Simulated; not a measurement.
# Timings for Al3BBi4: PBE and r²SCAN

The system is a crystal of composition Al3BBi4. A run at the r²SCAN level (8 atoms, 4×4×4 k mesh) needed 7.4 s, on 2 threads of an Arm Neoverse V2. Every run below took under ten seconds.

Cell: 8 atoms, space group P-43m, edges of 6.168 Å, angles of 90°, 29.33 Å³ per atom. Single points with forces and stress, computed with an electronic-structure code. Settings: a 4×4×4 k mesh; no spin polarisation. Hardware for each run: 2 threads of an Arm Neoverse V2.
- PBE (plane waves to 420 eV with PAW; also bands on a path): 4.9 s; no gap, pressure 1.2 GPa, largest force 0.094 eV/Å
- r²SCAN (plane waves to 500 eV with PAW): 7.4 s; no gap, pressure 0.0 GPa, largest force 0.000 eV/Å

No ratio is drawn from the two times, since the runs differ in settings.

The r²SCAN run was launched with `dft run input.yaml --threads 2 --pin off --max-ram 3686MiB --backend cpu --events-out ev --progress --plain --runs-dir out`.

Times are wall-clock times, each measured once on a shared host, where other jobs can slow it. The program was a development build of December 2026, and later builds may differ in speed. The results hold for the settings shown, and need not be converged.
